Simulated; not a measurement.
# Y4: results and run times by method

Y4 has 4 atoms, and is taken here with a charge of +1 and with spin multiplicity 4, which need not be its ground state. A run at the CCSD(T)/def2-SVP level (124 basis functions) took 63 s, on 4 threads of an Arm Neoverse V1, building on an earlier run. Every run below took under five minutes.

Neighbour distances: Y–Y 3.12 to 3.32 Å. Single points, run with an electronic-structure code. Settings: unrestricted; no search from other starts. Hardware for each run: 4 threads of an Arm Neoverse V1.

| Method | Basis | Energy (hartree) | Correlation energy (hartree) | Wall time | Notes |
| --- | --- | --- | --- | --- | --- |
| LDA | def2-TZVP (160 functions) | −152.52742 | – | 9.0 s | core potential; started from an earlier run |
| PBE-D4 | def2-TZVP (160 functions) | −152.97522 | – | 15 s | core potential; started from an earlier run |
| B97M-V | def2-TZVP (160 functions) | −152.98232 | – | 1.9 min | core potential; started from an earlier run |
| r²SCAN-D4 | def2-TZVP (160 functions) | −152.99682 | – | 16 s | core potential; started from an earlier run |
| HF | STO-3G (108 functions) | −13189.66956 | – | 9.0 s |  |
| B3LYP-D4 | def2-TZVP (160 functions) | −152.96960 | – | 32 s | core potential; started from an earlier run |
| CAM-B3LYP-D4 | def2-TZVP (160 functions) | −152.72752 | – | 31 s | core potential; started from an earlier run |
| PBE0-D4 | def2-TZVP (160 functions) | −152.89426 | – | 19 s | core potential; started from an earlier run |
| PBE-QIDH | def2-TZVP (160 functions) | −152.62768 | – | 16 s | no frozen orbitals; core potential; started from an earlier run |
| MP2 | def2-TZVP (160 functions) | −152.10972 | −0.88456 | 4.5 s | no frozen orbitals; core potential; started from an earlier run |
| RPA@PBE | def2-TZVP (160 functions) | −152.55600 | −1.44228 | 12 s | no frozen orbitals; core potential; started from an earlier run |
| CCSD(T) | def2-SVP (124 functions) | −151.89894 | −0.74605 | 63 s | no frozen orbitals; core potential; started from an earlier run |

No ratio to PBE-D4/def2-TZVP is drawn for the higher levels, because of different settings or a start from an earlier run. ⟨S²⟩ of the unrestricted determinant reaches 6.04, against 3.75 for a pure spin state. The T1 diagnostic reaches 0.072, so coupled cluster is less dependable here than usual.

The CCSD(T)/def2-SVP run was launched with `dft run in.yaml --threads 4 --pin off --events-out ev --progress --plain --max-ram 3916MiB`.

Each time is the wall time of a single run on a host shared with other jobs, which makes it rough. The times of the program are those of a development build of December 2026. The results hold for the settings shown, and need not be converged.
